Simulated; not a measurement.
Timings for C2H6AlClO2: PBE, CCSD(T) and more

C2H6AlClO2 (SMILES C[O][Al]([OH])[CH2]Cl) has 12 atoms, and is taken here as neutral and with spin multiplicity 1. A run at the CCSD(T)/def2-TZVPP level (292 basis functions) needed 12 s, on one NVIDIA H100 GPU and 2 threads of an AMD EPYC 7R13 (Zen 3). Every run below took under a minute.

Neighbour distances include: C–Cl 1.82 Å, Al–O 1.68 to 1.69 Å, Al–C 1.95 Å, C–O 1.40 Å. Single points, run with an electronic-structure code. Hardware for each run: one NVIDIA H100 GPU and 2 threads of an AMD EPYC 7R13 (Zen 3).

Method     Basis                       Energy (hartree)  Correlation energy (hartree)  HOMO–LUMO gap (eV)  Dipole (D)  Wall time  Notes
PBE-D4     def2-TZVPP (292 functions)  −932.54251        –                             4.99                1.42        3.6 s      also forces
r²SCAN-D4  def2-TZVPP (292 functions)  −932.95441        –                             5.62                1.54        4.0 s      also forces
PBE0-D4    def2-TZVPP (292 functions)  −932.61259        –                             7.27                –           3.6 s
ωB97M-V    def2-TZVPP (292 functions)  −933.00736        –                             11.17               1.56        9.0 s      also forces
ωB97X-V    def2-TZVPP (292 functions)  −932.94867        –                             11.64               –           6.0 s
B2PLYP     def2-TZVPP (292 functions)  −932.71755        –                             –                   –           6.0 s      14 frozen orbitals
MP2        def2-QZVPP (548 functions)  −931.81042        −1.17463                      –                   –           6.5 s      14 frozen orbitals
CCSD(T)    def2-TZVPP (292 functions)  −931.77981        −1.17538                      –                   –           12 s       14 frozen orbitals

No ratio to PBE-D4/def2-TZVPP is drawn for the higher levels, because of different settings or a GPU on a shared host.

The CCSD(T)/def2-TZVPP run was launched with:
    dft run in.yaml --threads 2 --pin off --events-out ev --progress --plain --max-ram 22528MiB --backend cuda --devices 0, --max-vram 18GiB

Each time is the wall time of a single run on a host shared with other jobs, which makes it rough. Other jobs may have used the GPU too. The program was a development build of December 2026, and later builds may differ in speed. Unless noted, its times include a search for a lower state from other starts. The results hold for the settings shown, and need not be converged.
